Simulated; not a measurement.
# What PBE and CCSD(T) cost for Nb2P2

Nb2P2 has 4 atoms, and is taken here as neutral and with spin multiplicity 1. A run at the CCSD(T)/def2-TZVPP level (196 basis functions) needed 68 s, on 4 threads of an Arm Neoverse V1, building on an earlier run. Every run below took under five minutes.

Neighbour distances: Nb–Nb 2.29 Å, Nb–P 2.34 Å. Single points, computed with an electronic-structure code. Settings: no search from other starts; core potential; started from an earlier run. Hardware for each run: 4 threads of an Arm Neoverse V1.

| Method | Basis | Energy (hartree) | Correlation energy (hartree) | HOMO–LUMO gap (eV) | Dipole (D) | Wall time | Notes |
| --- | --- | --- | --- | --- | --- | --- | --- |
| PBE-D4 | def2-TZVP (154 functions) | −796.46327 | – | 1.58 | – | 2.1 s |  |
| revPBE-D4 | def2-TZVP (154 functions) | −796.70631 | – | 1.60 | – | 1.9 s |  |
| B97M-V | def2-TZVP (154 functions) | −796.52999 | – | 1.63 | – | 7.5 s |  |
| r²SCAN-D4 | def2-TZVP (154 functions) | −796.70673 | – | 1.81 | 3.10 | 4.9 s | also forces |
| HF | def2-TZVP (154 functions) | −794.13349 | – | 6.52 | – | 3.0 s |  |
| CAM-B3LYP-D4 | def2-TZVP (154 functions) | −796.56401 | – | 4.88 | – | 3.1 s |  |
| PBE0-D4 | def2-TZVP (154 functions) | −796.41196 | – | 3.03 | – | 2.4 s |  |
| r²SCAN0-D4 | def2-TZVP (154 functions) | −796.57928 | – | 3.19 | – | 5.5 s |  |
| MP2 | def2-TZVP (154 functions) | −795.39161 | −1.25811 | – | – | 2.1 s | 10 frozen orbitals |
| RPA@PBE | def2-TZVP (154 functions) | −795.66442 | −1.60011 | – | – | 4.0 s | 10 frozen orbitals |
| CCSD(T) | def2-TZVPP (196 functions) | −795.46952 | −1.33123 | – | – | 68 s | 10 frozen orbitals |

No ratio to PBE-D4/def2-TZVP is drawn for the higher levels, because of different settings or a start from an earlier run.

The CCSD(T)/def2-TZVPP run was launched with `dft run in.yaml --threads 4 --pin off --events-out ev --progress --plain --max-ram 3916MiB`.

Each time is the wall time of a single run on a host shared with other jobs, which makes it rough. The times of the program are those of a development build of December 2026. The results hold for the settings shown, and need not be converged.
